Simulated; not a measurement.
# CH3AlBFO: results and run times by method

CH3AlBFO has 8 atoms, and is taken here as neutral and with spin multiplicity 1. A run at the r²SCAN-D4/def2-SVP level (89 basis functions) took 2.3 s, on 1 thread of an Intel Xeon Platinum 8259CL (Cascade Lake). Every run below took under ten seconds.

Neighbour distances include: Al–F 1.66 Å, Al–C 1.94 Å, C–O 1.47 Å, B–O 1.33 Å. No bond of normal length joins CHAlBFO, H and H, which come within 0.82 Å. Single points, computed with an electronic-structure code. Each one ran with 1 thread of an Intel Xeon Platinum 8259CL (Cascade Lake).

| Method | Basis | Energy (hartree) | HOMO–LUMO gap (eV) | Wall time | Notes |
| --- | --- | --- | --- | --- | --- |
| r²SCAN-D4 | def2-SVP (89 functions) | −481.75974 | 1.96 | 2.3 s | no search from other starts |
| HF | STO-3G (32 functions) | −474.24655 | – | 0.28 s |  |

No ratio is drawn from the two times, since the runs differ in settings.

The r²SCAN-D4/def2-SVP run was launched with `dft run input.yaml --threads 1 --pin off --max-ram 2610MiB --events-out events.jsonl --progress --plain --runs-dir runs`.

Times are wall-clock times, each measured once on a shared host, where other jobs can slow it. The program was a development build of December 2026, and later builds may differ in speed. Unless noted, its times include a search for a lower state from other starts. Results belong to these settings; their convergence is not shown here.
